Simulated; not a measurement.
# What PBE and CCSD(T) cost for C2H6Cu

C2H6Cu has 9 atoms, and is taken here with a charge of +1 and with spin multiplicity 1. A run at the CCSD(T)/def2-TZVPPD level (243 basis functions) finished in 24 s, on 4 threads of an Intel Xeon 6975P-C (Granite Rapids). Every run below took under a minute.

Neighbour distances: Cu–C 2.17 Å, C–C 1.52 Å, Cu–H 1.86 Å, C–H 1.09 to 1.13 Å. Single points, computed with an electronic-structure code. Each one ran with 4 threads of an Intel Xeon 6975P-C (Granite Rapids).

| Method | Basis | Energy (hartree) | Correlation energy (hartree) | Wall time | Notes |
| --- | --- | --- | --- | --- | --- |
| PBE-D4 | def2-TZVPPD (243 functions) | −1719.73603 | – | 1.2 s |  |
| revPBE-D4 | def2-TZVPPD (243 functions) | −1719.98864 | – | 1.1 s |  |
| B97M-V | def2-TZVPPD (243 functions) | −1719.75605 | – | 3.6 s |  |
| r²SCAN-D4 | def2-TZVPPD (243 functions) | −1720.02866 | – | 2.1 s |  |
| HF | STO-3G (34 functions) | −1698.35224 | – | 0.45 s |  |
| B3LYP-D4 | def2-TZVPPD (243 functions) | −1720.16234 | – | 1.6 s |  |
| HSE06-D4 | def2-TZVPPD (243 functions) | −1719.75038 | – | 1.6 s |  |
| ωB97M-V | def2-TZVPPD (243 functions) | −1719.95545 | – | 4.1 s |  |
| B2PLYP | def2-TZVPPD (243 functions) | −1719.74270 | – | 3.2 s | 11 frozen orbitals |
| MP2 | def2-QZVPPD (424 functions) | −1718.89765 | −0.89193 | 12 s | 11 frozen orbitals |
| CCSD(T) | def2-TZVPPD (243 functions) | −1718.80540 | −0.84379 | 24 s | 11 frozen orbitals |

With matching settings and hardware, ωB97M-V/def2-TZVPPD took about 3.4 times as long as PBE-D4/def2-TZVPPD, B2PLYP/def2-TZVPPD about 2.7 times and CCSD(T)/def2-TZVPPD about 20 times. No ratio to PBE-D4/def2-TZVPPD is drawn for MP2/def2-QZVPPD, since the runs differ in settings.

The CCSD(T)/def2-TZVPPD run was launched with `dft run in.yaml --threads 4 --pin off --events-out ev --progress --plain --max-ram 9574MiB`.

Each time is the wall time of a single run on a host shared with other jobs, which makes it rough. The times of the program are those of a development build of December 2026. Unless noted, its times include a search for a lower state from other starts. The results hold for the settings shown, and need not be converged.
